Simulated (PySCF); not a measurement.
The cost of calculations on C4H4P

C4H4P (SMILES [c-]1ccc[pH]1) has 9 atoms, and is taken here with a charge of −1 and with spin multiplicity 1. A run at the BHandHLYP/ma-def2-TZVP level (205 basis functions) needed 3.7 s in PySCF, on 1 thread of an AMD EPYC 9R45 (Zen 5). Every run below took under ten seconds.

Neighbour distances: C–P 1.81 to 1.82 Å, C–C 1.37 to 1.46 Å, P–H 1.43 Å, C–H 1.09 to 1.10 Å. Single points, computed with PySCF 2.14.0 (with in-house routines). Settings: ma-def2-TZVP (205 functions); density fitting. Each one ran with 1 thread of an AMD EPYC 9R45 (Zen 5).

Method        Energy (hartree)  HOMO–LUMO gap (eV)  Wall time  Notes
BP86-D3(BJ)   −496.28703        2.54                5.9 s      continuum solvent, 1,4-dioxane
BHandHLYP     −496.07281        4.93                3.7 s
ωB97X-D3(BJ)  −496.27169        6.84                4.6 s

No ratio to BP86-D3(BJ) is drawn for BHandHLYP or ωB97X-D3(BJ), since the runs differ in settings.

Each time is the wall time of a single run on a shared host, where other jobs can slow it. Results belong to these settings; their convergence is not shown here.
